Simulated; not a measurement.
# How long does r²SCAN take for TiSb?

The system is a crystal of composition TiSb. A relaxation of cell and atoms at the r²SCAN level (2 atoms, 18×18×16 k mesh) needed 2.1 min, on 1 thread of a virtual AMD Turin (Zen 5).

Starting cell: 2 atoms, space group P-6m2, edges of 3.723, 3.723 and 3.631 Å, angles of 90°, 90° and 120°, 21.79 Å³ per atom. Relaxations of cell and atoms, run with an electronic-structure code. Settings: an 18×18×16 k mesh; no spin polarisation.

| Method | Basis | Relaxed volume (Å³/atom) | Gap (eV) | Wall time | Hardware | Notes |
| --- | --- | --- | --- | --- | --- | --- |
| PBE | PAW, 420 eV | 21.43 | none | 3.4 min | 1 thread, Arm Neoverse V1 | also fields on a grid |
| r²SCAN | PAW, 500 eV | 21.50 | none | 2.1 min | 1 thread, virtual AMD Turin (Zen 5) |  |

No ratio is drawn from the two times, since the runs differ in hardware and settings.

The r²SCAN run was launched with `dft run input.yaml --threads 1 --pin off --max-ram 3072MiB --backend cpu --events-out ev --progress --plain --runs-dir out`.

Times are wall-clock times, each measured once on a host shared with other jobs, which makes it rough. The program was a development build of December 2026, and later builds may differ in speed. The results hold for the settings shown, and need not be converged.
